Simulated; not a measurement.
# B9As9 at 2 levels of theory: results, times and hardware

B9As9 has 18 atoms, and is taken here with a charge of −1 and with spin multiplicity 2. A run at the PBE0-D4/def2-TZVP level (711 basis functions) took 35 s, on one NVIDIA H100 GPU and 2 threads of an AMD EPYC 7R13 (Zen 3), building on an earlier run. Every run below took under a minute.

Neighbour distances: As–As 2.48 to 2.52 Å, B–As 1.91 to 2.48 Å, B–B 1.65 to 2.01 Å. Single points, computed with an electronic-structure code. Settings: def2-TZVP (711 functions); unrestricted; no search from other starts; density fitting; started from an earlier run. Hardware for each run: one NVIDIA H100 GPU and 2 threads of an AMD EPYC 7R13 (Zen 3).
- PBE-D4: 30 s; energy −20343.61439 hartree
- PBE0-D4: 35 s; energy −20344.18789 hartree

No cost ratio is given, because of a start from an earlier run. A busy host probably lengthened the runs of PBE-D4 and PBE0-D4.

The PBE0-D4 run was launched with `dft run in.yaml --threads 2 --pin off --events-out ev --progress --plain --max-ram 32768MiB --backend cuda --devices 0, --max-vram 18GiB`.

Times are wall-clock times, each measured once on a host shared with other jobs, which makes it rough. Other jobs may have used the GPU too. The program was a development build of December 2026, and later builds may differ in speed. Results belong to these settings; their convergence is not shown here.
